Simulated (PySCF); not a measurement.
# The cost of calculations on C6H9O6Yb

C6H9O6Yb has 22 atoms, and is taken here as neutral and with spin multiplicity 1. A run at the PBE0 level (246 basis functions) finished in 28 s in PySCF, on 4 threads of an Arm Neoverse V2, building on an earlier run. Every run below took under a minute.

Neighbour distances include: Yb–O 2.28 to 2.29 Å, Yb–C 2.64 Å, C–O 1.28 to 1.29 Å, C–C 1.51 Å. Single points with forces, run with PySCF 2.14.0. Settings: Yb lcecp-1-SVP with ECP59, O def2-SVP, C def2-SVP, H def2-SVP (246 functions); density fitting; 13 f electrons in the core, outside the multiplicity; started from an earlier run. Each run used 4 threads of an Arm Neoverse V2.

| Method | Energy (hartree) | HOMO–LUMO gap (eV) | Dipole (D) | Wall time |
| --- | --- | --- | --- | --- |
| revPBE | −724.48406 | 5.12 | 0.25 | 23 s |
| TPSS | −724.75348 | 5.35 | 0.23 | 40 s |
| PBE0 | −723.89746 | 7.88 | 0.25 | 28 s |
| ωB97X | −724.49362 | 12.60 | 0.25 | 38 s |

No ratio to revPBE is drawn for TPSS, PBE0 or ωB97X, because of a start from an earlier run.

The PBE0 run was launched with `OMP_NUM_THREADS=4 python run.py`.

Times are wall-clock times, each measured once on a shared host, where other jobs can slow it. Results belong to these settings; their convergence is not shown here.
